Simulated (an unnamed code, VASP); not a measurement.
# SrCl2 at 2 levels of theory: results, times and hardware

The system is a periodic cell of composition SrCl2. A relaxation of the atoms at the r²SCAN level (24 atoms, 2×2×2 k mesh) finished in 39 s in the unnamed code, on 8 threads of an Arm Neoverse V2.

Starting cell: 24 atoms, space group P1, edges of 9.892 Å, angles of 60°, 28.52 Å³ per atom. Relaxation of the atoms, run with the unnamed code. Settings: plane waves to 500 eV with PAW; a 2×2×2 k mesh; no spin polarisation. r²SCAN took 39 s on 8 threads of an Arm Neoverse V2. Result: gap 5.94 eV.

Another cell: 24 atoms, space group Fm-3m, edges of 9.769 Å, angles of 60°, 27.47 Å³ per atom. Single point, run with VASP 6.6.1. Settings: plane waves to 520 eV with PAW (Cl, Sr_sv); a 2×2×2 k mesh; no spin polarisation; PBEsol. Result: gap 5.24 eV, pressure 0.2 GPa.

The r²SCAN run was launched with `dft run input.yaml --threads 8 --pin off --max-ram 16384MiB --backend cpu --events-out ev --progress --plain --runs-dir out`.

Each time is the wall time of a single run on a host shared with other jobs, which makes it rough. The unnamed code was a development build of December 2026, and later builds may differ in speed. Gaps are read on the k mesh, which can miss the band edges. Results belong to these settings; their convergence is not shown here.
